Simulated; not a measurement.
# Co3Sn: results and run times by method

The system is a crystal of composition Co3Sn. A run at the r²SCAN level (4 atoms, 12×12×12 k mesh) finished in 9.5 s, on 1 thread of an AMD EPYC 9R45 (Zen 5). Every run below took under ten seconds.

Cell: 4 atoms, space group Fm-3m, edges of 4.207 Å, angles of 60°, 13.16 Å³ per atom. Single points with forces and stress, computed with an electronic-structure code. Settings: a 12×12×12 k mesh; no spin polarisation. Hardware for each run: 1 thread of an AMD EPYC 9R45 (Zen 5).

| Method | Basis | Gap (eV) | Pressure (GPa) | Wall time |
| --- | --- | --- | --- | --- |
| PBE | PAW, 420 eV | none | −4.8 | 2.3 s |
| r²SCAN | PAW, 500 eV | none | −11.4 | 9.5 s |

No cost ratio is given, since the runs differ in settings.

The r²SCAN run was launched with `dft run input.yaml --threads 1 --pin off --max-ram 2560MiB --backend cpu --events-out ev --progress --plain --runs-dir out`.

Times are wall-clock times, each measured once on a host shared with other jobs, which makes it rough. The times of the program are those of a development build of December 2026. Results belong to these settings; their convergence is not shown here.
